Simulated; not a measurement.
# MgLu6WO12 at 2 levels of theory: results, times and hardware

The system is a crystal of composition MgLu6WO12. A run at the r²SCAN level (20 atoms, 5×5×5 k mesh) took 13 min, on 2 threads of an Arm Neoverse V1.

Cell: 20 atoms, space group R-3, edges of 6.443 Å, angles of 92.9°, 13.32 Å³ per atom. Single points with forces, stress, populations and field gradients, run with an electronic-structure code. Settings: a 5×5×5 k mesh; spin-polarised. Hardware for each run: 2 threads of an Arm Neoverse V1.

| Method | Basis | Gap (eV) | Pressure (GPa) | Largest force (eV/Å) | Net moment (μB) | Wall time |
| --- | --- | --- | --- | --- | --- | --- |
| PBE | PAW, 420 eV | none | 0.7 | 0.673 | 2.00 | 4.3 min |
| r²SCAN | PAW, 500 eV | none | −3.5 | 0.743 | 2.00 | 13 min |

No cost ratio is given, since the runs differ in settings. The forces show that the atoms are well away from equilibrium.

The r²SCAN run was launched with `dft run input.yaml --threads 2 --pin off --max-ram 5120MiB --backend cpu --events-out ev --progress --plain --runs-dir out`.

Times are wall-clock times, each measured once on a shared host, where other jobs can slow it. The times of the program are those of a development build of December 2026. With spin, its times can include a search for a lower state. Results belong to these settings; their convergence is not shown here.
